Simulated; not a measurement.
# What PBE and r²SCAN cost for Be4SO3

The system is a crystal of composition Be4SO3. A run at the r²SCAN level (8 atoms, 8×8×8 k mesh) finished in 18 s, on 2 threads of an Arm Neoverse V1.

Cell: 8 atoms, space group I-42m, edges of 4.968 Å, angles of 131.1°, 131.1° and 71.7°, 8.52 Å³ per atom. Single points with forces, stress and bands on a path, run with an electronic-structure code. Settings: an 8×8×8 k mesh; no spin polarisation. Each run used 2 threads of an Arm Neoverse V1.

| Method | Basis | Gap (eV) | Pressure (GPa) | Largest force (eV/Å) | Wall time |
| --- | --- | --- | --- | --- | --- |
| PBE | PAW, 420 eV | 3.69 | 2.9 | 0.015 | 6.8 s |
| r²SCAN | PAW, 500 eV | 4.34 | 0.0 | 0.001 | 18 s |

No cost ratio is given, since the runs differ in settings.

The r²SCAN run was launched with `dft run input.yaml --threads 2 --pin off --max-ram 3686MiB --backend cpu --events-out ev --progress --plain --runs-dir out`.

Times are wall-clock times, each measured once on a shared host, where other jobs can slow it. The times of the program are those of a development build of December 2026. Gaps are read on the k mesh, which can miss the band edges. Results belong to these settings; their convergence is not shown here.
